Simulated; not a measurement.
# AlSiPH6: results and run times by method

AlSiPH6 has 9 atoms, and is taken here as neutral and with spin multiplicity 1. A run at the r²SCAN-D4/def2-SVP level (84 basis functions) needed 2.2 s, on 1 thread of an AMD EPYC 7R43 (Zen 3).

Neighbour distances include: Si–P 2.51 Å, Al–P 2.29 Å, Al–Si 2.41 Å, P–H 1.41 Å. No bond of normal length joins AlSiPH4, H and H, which come within 0.86 Å. Single points, computed with an electronic-structure code. Hardware for each run: 1 thread of an AMD EPYC 7R43 (Zen 3).
- r²SCAN-D4 (def2-SVP, 84 functions; no search from other starts): 2.2 s; energy −876.43905 hartree, HOMO–LUMO gap 2.60 eV
- HF (STO-3G, 33 functions): 0.20 s; energy −864.84758 hartree

No ratio is drawn from the two times, since the runs differ in settings.

The r²SCAN-D4/def2-SVP run was launched with `dft run input.yaml --threads 1 --pin off --max-ram 2610MiB --events-out events.jsonl --progress --plain --runs-dir runs`.

Times are wall-clock times, each measured once on a host shared with other jobs, which makes it rough. The times of the program are those of a development build of December 2026. Unless noted, its times include a search for a lower state from other starts. The results hold for the settings shown, and need not be converged.
